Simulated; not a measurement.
# Timings for Si3H4Cl2: HF and r²SCAN

Si3H4Cl2 (SMILES [SiH3]Cl.[SiH]#[Si]Cl) has 9 atoms, and is taken here as neutral and with spin multiplicity 1. A run at the r²SCAN-D4/def2-SVP level (110 basis functions) finished in 1.1 s, on 2 threads of an Intel Xeon 6975P-C (Granite Rapids). Every run below took under ten seconds.

Neighbour distances: Si–Cl 2.01 to 2.17 Å, Si–Si 2.28 Å, Si–H 1.46 to 1.52 Å. No bond of normal length joins SiH3Cl and Si2HCl, which come within 2.91 Å. Single points, run with an electronic-structure code. Hardware for each run: 2 threads of an Intel Xeon 6975P-C (Granite Rapids).
- r²SCAN-D4 (def2-SVP, 110 functions; no search from other starts): 1.1 s; energy −1790.53906 hartree, HOMO–LUMO gap 1.10 eV
- HF (STO-3G, 49 functions): 0.18 s; energy −1768.27128 hartree

No ratio is drawn from the two times, since the runs differ in settings.

The r²SCAN-D4/def2-SVP run was launched with `dft run input.yaml --threads 2 --pin off --max-ram 4350MiB --events-out events.jsonl --progress --plain --runs-dir runs`.

Each time is the wall time of a single run on a host shared with other jobs, which makes it rough. The program was a development build of December 2026, and later builds may differ in speed. Unless noted, its times include a search for a lower state from other starts. The results hold for the settings shown, and need not be converged.
